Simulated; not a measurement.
# Timings for Na27Li37S32: PBE and r²SCAN

The system is a periodic cell of composition Na27Li37S32. A run at the r²SCAN level (96 atoms, 1×1×1 shifted k mesh) finished in 8.3 s, on one NVIDIA GB300 GPU and 8 threads of an Arm Neoverse V2.

Cell: 96 atoms, space group P1, edges of 12.022 Å, angles of 90°, 18.10 Å³ per atom. Single points with forces, populations and analysis of states, run with an electronic-structure code. Settings: a 1×1×1 shifted k mesh; no spin polarisation; symmetry off. Hardware for each run: one NVIDIA GB300 GPU and 8 threads of an Arm Neoverse V2.
- PBE (plane waves to 420 eV with PAW): 5.3 s; gap 3.95 eV, largest force 1.616 eV/Å
- r²SCAN (plane waves to 500 eV with PAW): 8.3 s; gap 4.45 eV, largest force 1.605 eV/Å

No ratio is drawn from the two times, since the runs differ in settings. The forces show that the atoms are well away from equilibrium.

The r²SCAN run was launched with `dft run in.yaml --threads 8 --pin off --max-ram 118750MiB --runs-dir r --events-out ev --progress --plain --backend cuda --devices 0,`.

Times are wall-clock times, each measured once on a shared host, where other jobs can slow it. Other jobs may have used the GPU too. The times of the program are those of a development build of December 2026. Gaps are read on the k mesh, which can miss the band edges. Results belong to these settings; their convergence is not shown here.
